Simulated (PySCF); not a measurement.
# CH4MgO at 2 levels of theory: results, times and hardware

The system is CH4MgO in a periodic box. A run at the G₀W₀@PBE0 level (7 atoms, 1×1×1 k mesh) needed 51 s in PySCF, on 2 threads of an Intel Xeon at 2.5 GHz (Skylake/Cascade Lake), building on an earlier run.

Cell: 7 atoms, edges of 13.000, 14.000 and 11.000 Å, angles of 90°. Single points, run with PySCF 2.14.0. Settings: Gaussian basis cc-pvdz (all-electron); a 1×1×1 k mesh; no spin polarisation; integrals read from an earlier run. Hardware for each run: 2 threads of an Intel Xeon at 2.5 GHz (Skylake/Cascade Lake).
- RPA@PBE (3 frozen bands; time includes a second solve with a finite-size correction): 67 s; correlation energy −2.375 eV/atom
- G₀W₀@PBE0 (3 frozen bands): 51 s; gap 9.84 eV

No cost ratio is given, because of a start from an earlier run. The 9.84 eV of G₀W₀@PBE0 is a quasiparticle gap; its starting point has 6.44 eV.

The G₀W₀@PBE0 run was launched with `OMP_NUM_THREADS=2 python -u run.py > log`.

Times are wall-clock times, each measured once on a shared host, where other jobs can slow it. Gaps lie between the cell's highest filled and lowest empty level on the k mesh. Results belong to these settings; their convergence is not shown here.
